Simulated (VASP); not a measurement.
# ZnS: results and run times by method

The system is a periodic cell of composition ZnS. A run at the r²SCAN level (28 atoms, 8×8×1 k mesh) took 11 min in VASP, on one NVIDIA H100 GPU and 1 MPI rank on an Intel Xeon Platinum 8481C (Sapphire Rapids).

Cell: 28 atoms, space group P3m1, edges of 3.808, 3.808 and 43.625 Å, angles of 90°, 90° and 120°, 19.57 Å³ per atom. Single points with forces, stress and field gradients, computed with VASP 6.6.1. Settings: plane waves to 520 eV with PAW (S, Zn); an 8×8×1 k mesh; no spin polarisation.
- PBE: 76 min with 1 MPI rank on an Intel Xeon Platinum 8259CL (Cascade Lake); gap 2.17 eV, pressure 2.3 GPa, largest force 0.011 eV/Å
- r²SCAN: 11 min on one NVIDIA H100 GPU and 1 MPI rank on an Intel Xeon Platinum 8481C (Sapphire Rapids); gap 2.73 eV, pressure 0.0 GPa, largest force 0.027 eV/Å

No ratio is drawn from the two times, since the runs differ in hardware. The gap is 0.56 eV wider with r²SCAN than with PBE. The time of r²SCAN includes a first step with PBE, which took 3.1 min.

Each step of the r²SCAN run was launched with `mpirun -np 1 vasp_std > vasp.out`.

Each time is the wall time of a single run on a host shared with other jobs, which makes it rough. Other jobs may have used the GPU too. Gaps are read on the k mesh, which can miss the band edges. The results hold for the settings shown, and need not be converged.
